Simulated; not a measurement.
# The cost of calculations on CH4BSi

CH4BSi has 7 atoms, and is taken here as neutral and with spin multiplicity 2. A run at the r²SCAN-D4/def2-SVP level (66 basis functions) finished in 3.0 s, on 1 thread of an Arm Neoverse V2.

Neighbour distances: Si–C 1.79 Å, B–C 1.59 Å, C–H 1.09 Å, B–H 1.20 to 1.21 Å. Single points, computed with an electronic-structure code. Settings: unrestricted. Each run used 1 thread of an Arm Neoverse V2.
- r²SCAN-D4 (def2-SVP, 66 functions; no search from other starts): 3.0 s; energy −354.48501 hartree
- HF (STO-3G, 23 functions): 0.18 s; energy −349.53866 hartree

No cost ratio is given, since the runs differ in settings.

The r²SCAN-D4/def2-SVP run was launched with `dft run input.yaml --threads 1 --pin off --max-ram 2610MiB --events-out events.jsonl --progress --plain --runs-dir runs`.

Times are wall-clock times, each measured once on a host shared with other jobs, which makes it rough. The program was a development build of December 2026, and later builds may differ in speed. Unless noted, its times include a search for a lower state from other starts. The results hold for the settings shown, and need not be converged.
